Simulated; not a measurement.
# How long does PBE0 take for C22H61O20Sn12?

C22H61O20Sn12 has 115 atoms, and is taken here with a charge of +1 and with spin multiplicity 3, which need not be its ground state. A run at the PBE0-D4/def2-SVP level (1205 basis functions) needed 45 s, on one NVIDIA H100 GPU and 11 threads of an AMD EPYC 7R13 (Zen 3).

Neighbour distances include: Sn–Sn 3.27 to 3.44 Å, Sn–O 2.06 to 2.27 Å, Sn–C 2.16 to 2.18 Å, C–C 1.52 to 1.53 Å. Single points, computed with an electronic-structure code. Settings: def2-SVP (1205 functions); unrestricted; no search from other starts; density fitting; core potential. Each run used one NVIDIA H100 GPU and 11 threads of an AMD EPYC 7R13 (Zen 3).
- PBE-D4 (started from an earlier run): 21 s; energy −4947.44536 hartree
- PBE0-D4: 45 s; energy −4947.60773 hartree

No cost ratio is given, since the runs differ in settings.

The PBE0-D4 run was launched with `dft run in.yaml --threads 11 --pin off --events-out ev --progress --plain --max-ram 174080MiB --backend cuda --devices 0, --max-vram 75GiB`.

Each time is the wall time of a single run on a shared host, where other jobs can slow it. The times of the program are those of a development build of December 2026. The results hold for the settings shown, and need not be converged.
